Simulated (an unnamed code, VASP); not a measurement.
# Ga8Sb5As3: results and run times by method

The system is a periodic cell of composition Ga8Sb5As3. A run at the HSE06 level (64 atoms, 1×1×1 k mesh) took 72 s in the unnamed code, on one NVIDIA GB300 GPU and 8 threads of an Arm Neoverse V2.

Cell: 64 atoms, space group P1, edges of 11.906 Å, angles of 90°, 26.37 Å³ per atom. Single points with forces, populations and analysis of states, computed with the unnamed code. Settings: a 1×1×1 k mesh; no spin polarisation. Hardware for each run: one NVIDIA GB300 GPU and 8 threads of an Arm Neoverse V2.

| Method | Basis | Gap (eV) | Largest force (eV/Å) | Wall time |
| --- | --- | --- | --- | --- |
| r²SCAN | PAW, 500 eV | 0.13 | 0.060 | 8.3 s |
| HSE06 | PAW, 420 eV | 0.54 | 0.049 | 72 s |

No cost ratio is given, since the runs differ in settings.

The cell is the same as above. Single points with forces and stress, computed with VASP 6.6.1. Settings: plane waves to 520 eV with PAW (As, Ga_d, Sb); no spin polarisation.

| Method | k mesh | Gap (eV) | Pressure (GPa) | Largest force (eV/Å) |
| --- | --- | --- | --- | --- |
| PBEsol | 1×1×1 shifted | 0.82 | 0.1 | 0.011 |
| r²SCAN | 1×1×1 | – | 0.8 | 0.099 |

The HSE06 run was launched with `dft run in.yaml --threads 8 --pin off --max-ram 76000MiB --runs-dir r --events-out ev --progress --plain --backend cuda --devices 0,`.

Each time is the wall time of a single run on a shared host, where other jobs can slow it. Other jobs may have used the GPU too. The times of the unnamed code are those of a development build of December 2026. Gaps are read on the k mesh, which can miss the band edges. Results belong to these settings; their convergence is not shown here.
